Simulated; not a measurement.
The cost of calculations on C2H4Al

C2H4Al has 7 atoms, and is taken here with a charge of −1 and with spin multiplicity 1. A run at the CCSD(T)/def2-TZVPPD level (190 basis functions) took 24 s, on 2 threads of an Intel Xeon Platinum 8488C (Sapphire Rapids). Every run below took under a minute.

Neighbour distances: Al–C 2.04 Å, C–C 1.34 Å, Al–H 1.70 Å, C–H 1.09 to 1.10 Å. Single points, run with an electronic-structure code. Settings: def2-TZVPPD (190 functions). Each run used 2 threads of an Intel Xeon Platinum 8488C (Sapphire Rapids).

Method     Energy (hartree)  Correlation energy (hartree)  HOMO–LUMO gap (eV)  Wall time  Notes
PBE-D4     −320.79290        –                             –                   1.8 s
r²SCAN-D4  −320.95419        –                             –                   2.6 s
B3LYP-D4   −321.07666        –                             –                   2.3 s
PBE0-D4    −320.82246        –                             2.82                2.2 s
ωB97M-V    −320.97351        –                             –                   6.0 s
CCSD(T)    −320.42341        −0.47264                      –                   24 s       7 frozen orbitals

On like hardware and at like settings, r²SCAN-D4 took about 1.4 times as long as PBE-D4, ωB97M-V about 3.3 times and CCSD(T) about 13 times. The highest filled level lies above zero in at least one run, where the extra charge is then held only by the finite basis.

The CCSD(T) run was launched with:
    dft run in.yaml --threads 2 --pin off --events-out ev --progress --plain --max-ram 4352MiB

Times are wall-clock times, each measured once on a host shared with other jobs, which makes it rough. The program was a development build of December 2026, and later builds may differ in speed. Unless noted, its times include a search for a lower state from other starts. Results belong to these settings; their convergence is not shown here.
